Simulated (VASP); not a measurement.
# What PBE and r²SCAN cost for NdSb

The system is a crystal of composition NdSb. A run at the r²SCAN level (2 atoms, 8×8×8 k mesh) needed 15 min in VASP, with 1 MPI rank on an Intel Xeon.

Cell: 2 atoms, space group F-43m, edges of 5.075 Å, angles of 60°, 46.22 Å³ per atom. Single points with populations and fields on a grid, run with VASP 6.6.1. Settings: spin-polarised.

| Method | Basis | k mesh | Gap (eV) | Pressure (GPa) | Net moment (μB) | Wall time | Hardware |
| --- | --- | --- | --- | --- | --- | --- | --- |
| PBE | PAW (Nd, Sb), 600 eV | 6×6×6 | 0.09 | 0.3 | 3.00 | 2.2 min | 1 MPI rank, AMD EPYC (Zen 5) |
| r²SCAN | PAW (Nd, Sb), 800 eV | 8×8×8 | 0.30 | −0.3 | 3.00 | 15 min | 1 MPI rank, Intel Xeon |

No cost ratio is given, since the runs differ in hardware and settings. The time of r²SCAN includes a first step with PBE, which took 5.8 min.

Each step of the r²SCAN run was launched with `mpirun -np 1 vasp_std > vasp.out`.

Times are wall-clock times, each measured once on a host shared with other jobs, which makes it rough. Gaps are read on the k mesh, which can miss the band edges. Some runs may not have reached the lowest state. The results hold for the settings shown, and need not be converged.
